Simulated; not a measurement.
# C7H21ClP2Pt: results and run times by method

C7H21ClP2Pt has 32 atoms, and is taken here as neutral and with spin multiplicity 3, which need not be its ground state. A run at the MP2/def2-SVP level (289 basis functions) finished in 28 s, on 6 threads of an Intel Xeon at 2.7 GHz, building on an earlier run. Every run below took under a minute.

Neighbour distances include: Pt–Cl 2.49 Å, Pt–P 2.32 Å, Pt–C 2.19 Å, C–P 1.82 to 1.83 Å. Single points, run with an electronic-structure code. Settings: def2-SVP (289 functions); unrestricted; no search from other starts; core potential; started from an earlier run. Hardware for each run: 6 threads of an Intel Xeon at 2.7 GHz.

| Method | Energy (hartree) | Correlation energy (hartree) | Wall time | Notes |
| --- | --- | --- | --- | --- |
| BLYP-D4 | −1540.97560 | – | 9.0 s |  |
| PBE-D4 | −1540.31859 | – | 8.5 s |  |
| r²SCAN-D4 | −1540.96989 | – | 17 s |  |
| B3LYP-D4 | −1541.30435 | – | 19 s |  |
| PBE0-D4 | −1540.42696 | – | 14 s |  |
| MP2 | −1537.99693 | −1.81290 | 28 s | 22 frozen orbitals |

No ratio to PBE-D4 is drawn for the higher levels, because of a start from an earlier run.

The MP2 run was launched with `dft run in.yaml --threads 6 --pin off --events-out ev --progress --plain --max-ram 7833MiB`.

Times are wall-clock times, each measured once on a host shared with other jobs, which makes it rough. The times of the program are those of a development build of December 2026. The results hold for the settings shown, and need not be converged.
